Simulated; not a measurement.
# C3H8FO at 2 levels of theory: results, times and hardware

C3H8FO (SMILES CC[OH+]CF) has 13 atoms, and is taken here with a charge of +1 and with spin multiplicity 1. A run at the r²SCAN-D4/def2-SVP level (110 basis functions) needed 1.9 s, on 2 threads of an Arm Neoverse V1. Every run below took under ten seconds.

Neighbour distances include: C–F 1.34 Å, C–O 1.44 to 1.50 Å, C–C 1.51 Å, O–H 0.99 Å. Single points, run with an electronic-structure code. Hardware for each run: 2 threads of an Arm Neoverse V1.
- r²SCAN-D4 (def2-SVP, 110 functions; no search from other starts): 1.9 s; energy −293.50779 hartree
- HF (STO-3G, 33 functions): 0.14 s; energy −288.55799 hartree

No ratio is drawn from the two times, since the runs differ in settings.

The r²SCAN-D4/def2-SVP run was launched with `dft run input.yaml --threads 2 --pin off --max-ram 4350MiB --events-out events.jsonl --progress --plain --runs-dir runs`.

Times are wall-clock times, each measured once on a shared host, where other jobs can slow it. The times of the program are those of a development build of December 2026. Unless noted, its times include a search for a lower state from other starts. Results belong to these settings; their convergence is not shown here.
